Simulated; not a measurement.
The cost of calculations on C2H7BS

C2H7BS (SMILES BCCS) has 11 atoms, and is taken here as neutral and with spin multiplicity 1. A run at the CCSD(T)/def2-TZVPP level (233 basis functions) took 9.3 min, on 2 threads of an Arm Neoverse V1. Every run below took under ten minutes.

Neighbour distances include: C–S 1.81 Å, C–C 1.52 Å, B–C 1.55 Å, S–H 1.34 Å. Single points, run with an electronic-structure code. Each one ran with 2 threads of an Arm Neoverse V1.

Method     Basis                       Energy (hartree)  Correlation energy (hartree)  HOMO–LUMO gap (eV)  Dipole (D)  Wall time  Notes
LDA        def2-TZVPP (233 functions)  −501.04810        –                             2.81                –           2.0 s
BLYP-D4    def2-TZVPP (233 functions)  −503.43325        –                             2.96                –           3.7 s
B97M-V     def2-TZVPP (233 functions)  −503.39932        –                             3.63                –           15 s
r²SCAN-D4  def2-TZVPP (233 functions)  −503.38995        –                             3.64                1.26        8.0 s      also forces
HSE06-D4   def2-TZVPP (233 functions)  −503.20108        –                             4.46                –           5.0 s
LC-ωPBE    def2-TZVPP (233 functions)  −503.30515        –                             10.36               –           4.3 s
PBE0-D4    def2-TZVPP (233 functions)  −503.21631        –                             5.25                –           4.6 s
PBE-QIDH   def2-TZVPP (233 functions)  −503.11077        –                             –                   –           9.0 s      8 frozen orbitals
MP2        def2-QZVPP (451 functions)  −502.74460        −0.67408                      –                   –           40 s       8 frozen orbitals
RPA@PBE    def2-TZVPP (233 functions)  −503.11537        −1.10233                      –                   –           9.5 s      8 frozen orbitals
CCSD(T)    def2-TZVPP (233 functions)  −502.76615        −0.71218                      –                   –           9.3 min    8 frozen orbitals

On like hardware and at like settings, PBE-QIDH/def2-TZVPP took about 4.5 times as long as LDA/def2-TZVPP, RPA@PBE/def2-TZVPP about 4.8 times and CCSD(T)/def2-TZVPP about 280 times. No ratio to LDA/def2-TZVPP is drawn for r²SCAN-D4/def2-TZVPP or MP2/def2-QZVPP, since the runs differ in settings.

The CCSD(T)/def2-TZVPP run was launched with:
    dft run in.yaml --threads 2 --pin off --events-out ev --progress --plain --max-ram 4352MiB

Times are wall-clock times, each measured once on a shared host, where other jobs can slow it. The program was a development build of December 2026, and later builds may differ in speed. Unless noted, its times include a search for a lower state from other starts. The results hold for the settings shown, and need not be converged.
